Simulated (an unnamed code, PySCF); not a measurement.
# C3H3BrO at 4 levels of theory: results, times and hardware

C3H3BrO (SMILES C=C(Br)C=O) has 8 atoms, and is taken here as neutral and with spin multiplicity 1. A run at the CCSD(T)/def2-SVP level (103 basis functions) needed 12 s in the unnamed code, on 2 threads of an Arm Neoverse V1.

Neighbour distances: C–Br 1.89 Å, C–O 1.21 Å, C–C 1.35 to 1.49 Å, C–H 1.10 to 1.13 Å. Single points, run with the unnamed code. Each one ran with 2 threads of an Arm Neoverse V1.
- MP2 (def2-TZVPP, 214 functions; 13 frozen orbitals): 6.3 s; energy −2763.64444 hartree, correlation energy −0.98080 hartree
- CCSD(T) (def2-SVP, 103 functions; 13 frozen orbitals): 12 s; energy −2762.98493 hartree, correlation energy −0.85888 hartree

No ratio is drawn from the two times, since the runs differ in settings.

Another geometry was used too. Neighbour distances: C–Br 1.90 Å, C–O 1.20 Å, C–C 1.33 to 1.48 Å, C–H 1.08 to 1.10 Å. TDDFT calculation with polarisability, computed with PySCF 2.14.0 (with in-house routines). Settings: def2-SVPD (148 functions); density fitting; PBE0 (6 singlets and 2 triplets). Result: lowest singlet excitation 3.63 eV, HOMO–LUMO gap 5.41 eV.

Neighbour distances: C–Br 1.90 Å, C–O 1.20 Å, C–C 1.33 to 1.48 Å, C–H 1.08 to 1.10 Å. Single point, computed with the unnamed code. Settings: def2-SVP (103 functions); no search from other starts. r²SCAN-D4 took 1.7 s on 2 threads of an Arm Neoverse V1. Result: energy −2764.89457 hartree, HOMO–LUMO gap 3.52 eV.

The CCSD(T)/def2-SVP run was launched with `dft run input.yaml --threads 2 --pin off --max-ram 5220MiB --events-out events.jsonl --progress --plain --runs-dir runs`.

Each time is the wall time of a single run on a host shared with other jobs, which makes it rough. The times of the unnamed code are those of a development build of December 2026. Unless noted, its times include a search for a lower state from other starts. Results belong to these settings; their convergence is not shown here.
